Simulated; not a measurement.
# How long does r²SCAN take for C2H5GeNa?

C2H5GeNa (SMILES [CH3][Ge+]1[CH2][Na-]1) has 9 atoms, and is taken here as neutral and with spin multiplicity 1. A run at the r²SCAN-D4/def2-SVP level (100 basis functions) took 3.6 s, on 2 threads of an Intel Xeon at 2.5 GHz (Skylake/Cascade Lake). Every run below took under ten seconds.

Neighbour distances: Na–Ge 2.78 Å, Ge–C 1.87 to 2.04 Å, Na–C 2.38 Å, C–H 1.09 Å. Single points, computed with an electronic-structure code. Each run used 2 threads of an Intel Xeon at 2.5 GHz (Skylake/Cascade Lake).
- r²SCAN-D4 (def2-SVP, 100 functions; no search from other starts): 3.6 s; energy −2318.01561 hartree
- HF (STO-3G, 42 functions): 0.60 s; energy −2289.26055 hartree

No cost ratio is given, since the runs differ in settings.

The r²SCAN-D4/def2-SVP run was launched with `dft run input.yaml --threads 2 --pin off --max-ram 4350MiB --events-out events.jsonl --progress --plain --runs-dir runs`.

Times are wall-clock times, each measured once on a host shared with other jobs, which makes it rough. The program was a development build of December 2026, and later builds may differ in speed. Unless noted, its times include a search for a lower state from other starts. Results belong to these settings; their convergence is not shown here.
